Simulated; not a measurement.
Timings for C2H6BFO: PBE, CCSD(T) and more

C2H6BFO has 11 atoms, and is taken here as neutral and with spin multiplicity 1. A run at the CCSD(T)/def2-TZVPP level (239 basis functions) needed 2.0 min, on 4 threads of an Arm Neoverse V1.

Neighbour distances include: C–O 1.49 Å, B–O 1.33 Å, B–C 1.54 Å, F–H 0.94 Å. No bond of normal length joins C2H5BO and HF, which come within 2.04 Å. The geometry need not be a minimum. Single points, run with an electronic-structure code. Each run used 4 threads of an Arm Neoverse V1.

Method     Basis                       Energy (hartree)  Correlation energy (hartree)  HOMO–LUMO gap (eV)  Wall time  Notes
LDA        def2-TZVPP (239 functions)  −277.65534        –                             –                   1.0 s
PBE-D4     def2-TZVPP (239 functions)  −279.54707        –                             –                   1.6 s
B97M-V     def2-TZVPP (239 functions)  −279.82050        –                             –                   7.0 s
r²SCAN-D4  def2-TZVPP (239 functions)  −279.72285        –                             –                   3.0 s
HF         STO-3G (31 functions)       −274.51098        –                             –                   0.10 s
B3LYP-D4   def2-TZVPP (239 functions)  −279.88763        –                             –                   2.0 s
PBE0-D4    def2-TZVPP (239 functions)  −279.56166        –                             8.37                2.2 s
ωB97M-V    def2-TZVPP (239 functions)  −279.76073        –                             –                   6.5 s
B2PLYP     def2-TZVPP (239 functions)  −279.66396        –                             –                   3.9 s      5 frozen orbitals
MP2        def2-QZVPP (465 functions)  −279.36623        −1.02209                      –                   18 s       5 frozen orbitals
RPA@PBE    def2-TZVPP (239 functions)  −279.78679        −1.50666                      –                   4.2 s      5 frozen orbitals
CCSD(T)    def2-TZVPP (239 functions)  −279.34553        −1.01438                      –                   2.0 min    5 frozen orbitals

At the same numerical settings on the same kind of machine, B2PLYP/def2-TZVPP took about 2.5 times as long as PBE-D4/def2-TZVPP, RPA@PBE/def2-TZVPP about 2.7 times and CCSD(T)/def2-TZVPP about 79 times. No ratio to PBE-D4/def2-TZVPP is drawn for MP2/def2-QZVPP, since the runs differ in settings.

The CCSD(T)/def2-TZVPP run was launched with:
    dft run in.yaml --threads 4 --pin off --events-out ev --progress --plain --max-ram 9574MiB

Each time is the wall time of a single run on a host shared with other jobs, which makes it rough. The program was a development build of December 2026, and later builds may differ in speed. Unless noted, its times include a search for a lower state from other starts. The results hold for the settings shown, and need not be converged.
